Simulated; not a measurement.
AlGe2H5: results and run times by method

AlGe2H5 has 8 atoms, and is taken here as neutral and with spin multiplicity 1. A run at the r²SCAN-D4/def2-SVP level (107 basis functions) needed 1.0 s, on 2 threads of an Intel Xeon 6975P-C (Granite Rapids). Every run below took under ten seconds.

Neighbour distances: Al–Ge 2.40 to 2.77 Å, Ge–H 1.64 to 1.79 Å, Al–H 1.57 to 1.88 Å. Single points, computed with an electronic-structure code. Hardware for each run: 2 threads of an Intel Xeon 6975P-C (Granite Rapids).

Method     Basis                     Energy (hartree)  HOMO–LUMO gap (eV)  Wall time  Notes
r²SCAN-D4  def2-SVP (107 functions)  −4398.74412       2.34                1.0 s      no search from other starts
HF         STO-3G (50 functions)     −4345.25948       –                   0.20 s

No cost ratio is given, since the runs differ in settings.

The r²SCAN-D4/def2-SVP run was launched with:
    dft run input.yaml --threads 2 --pin off --max-ram 4350MiB --events-out events.jsonl --progress --plain --runs-dir runs

Each time is the wall time of a single run on a shared host, where other jobs can slow it. The program was a development build of December 2026, and later builds may differ in speed. Unless noted, its times include a search for a lower state from other starts. Results belong to these settings; their convergence is not shown here.
